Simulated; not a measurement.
# The cost of calculations on C4H9AsCuN

C4H9AsCuN has 16 atoms, and is taken here with a charge of +1 and with spin multiplicity 2. A run at the PBE0-D4/def2-TZVP level (302 basis functions) took 8.0 s, on one NVIDIA H100 GPU and 2 threads of an AMD EPYC 7R13 (Zen 3). Every run below took under ten seconds.

Neighbour distances include: Cu–As 2.28 Å, C–As 1.95 Å, Cu–C 1.85 Å, C–N 1.17 Å. Single points, run with an electronic-structure code. Settings: def2-TZVP (302 functions); unrestricted; no search from other starts. Each run used one NVIDIA H100 GPU and 2 threads of an AMD EPYC 7R13 (Zen 3).
- PBE-D4 (started from an earlier run): 5.0 s; energy −4087.94042 hartree
- LC-ωPBE (started from an earlier run): 7.5 s; energy −4088.11812 hartree
- PBE0-D4: 8.0 s; energy −4088.01339 hartree

No ratio to PBE-D4 is drawn for LC-ωPBE or PBE0-D4, because of different settings or a start from an earlier run.

The PBE0-D4 run was launched with `dft run in.yaml --threads 2 --pin off --events-out ev --progress --plain --max-ram 22528MiB --backend cuda --devices 0, --max-vram 18GiB`.

Each time is the wall time of a single run on a host shared with other jobs, which makes it rough. Other jobs may have used the GPU too. The program was a development build of December 2026, and later builds may differ in speed. Results belong to these settings; their convergence is not shown here.
